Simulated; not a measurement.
# The cost of calculations on N2H4S

N2H4S (SMILES NSN) has 7 atoms, and is taken here as neutral and with spin multiplicity 1. A run at the CCSD(T)/def2-TZVPP level (160 basis functions) finished in 42 s, on 2 threads of an AMD EPYC (Zen 3). Every run below took under a minute.

Neighbour distances: N–S 1.67 Å, N–H 1.01 Å. Single points, run with an electronic-structure code. Each run used 2 threads of an AMD EPYC (Zen 3).
- PBE0 (def2-TZVPD, 156 functions; also forces): 6.0 s; energy −509.88113 hartree, HOMO–LUMO gap 6.58 eV, dipole 3.09 D
- CCSD(T) (def2-TZVPP, 160 functions; 7 frozen orbitals): 42 s; energy −509.45846 hartree, correlation energy −0.66334 hartree

No ratio is drawn from the two times, since the runs differ in settings.

Another geometry was used too. Neighbour distances: N–S 1.69 Å, N–H 1.01 Å. Single point, computed with an electronic-structure code. Settings: def2-SVP (66 functions); no search from other starts. r²SCAN-D4 took 2.4 s on 2 threads of an AMD EPYC (Zen 3). Result: energy −509.77126 hartree.

The CCSD(T)/def2-TZVPP run was launched with `dft run input.yaml --threads 2 --pin off --max-ram 4350MiB --events-out events.jsonl --progress --plain --runs-dir runs`.

Each time is the wall time of a single run on a shared host, where other jobs can slow it. The program was a development build of December 2026, and later builds may differ in speed. Unless noted, its times include a search for a lower state from other starts. Results belong to these settings; their convergence is not shown here.
